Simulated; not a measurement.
# Timings for P3: PBE, PBE0 and more

P3 has 3 atoms, and is taken here with a charge of −1 and with spin multiplicity 3, which need not be its ground state. A run at the PBE0-D4/def2-TZVPD level (129 basis functions) needed 4.6 s, on 4 threads of an Intel Xeon at 2.5 GHz. Every run below took under ten seconds.

Neighbour distances: P–P 2.07 to 2.23 Å. Single points, computed with an electronic-structure code. Settings: def2-TZVPD (129 functions); unrestricted; no search from other starts. Each run used 4 threads of an Intel Xeon at 2.5 GHz.

| Method | Energy (hartree) | Wall time | Notes |
| --- | --- | --- | --- |
| PBE-D4 | −1023.66760 | 3.0 s | started from an earlier run |
| r²SCAN-D4 | −1024.05345 | 6.0 s | started from an earlier run |
| PBE0-D4 | −1023.74709 | 4.6 s |  |

No ratio to PBE-D4 is drawn for r²SCAN-D4 or PBE0-D4, because of different settings or a start from an earlier run. The highest filled level lies above zero in at least one run, where the extra charge is then held only by the finite basis.

The PBE0-D4 run was launched with `dft run in.yaml --threads 4 --pin off --events-out ev --progress --plain --max-ram 3916MiB`.

Times are wall-clock times, each measured once on a host shared with other jobs, which makes it rough. The times of the program are those of a development build of December 2026. Results belong to these settings; their convergence is not shown here.
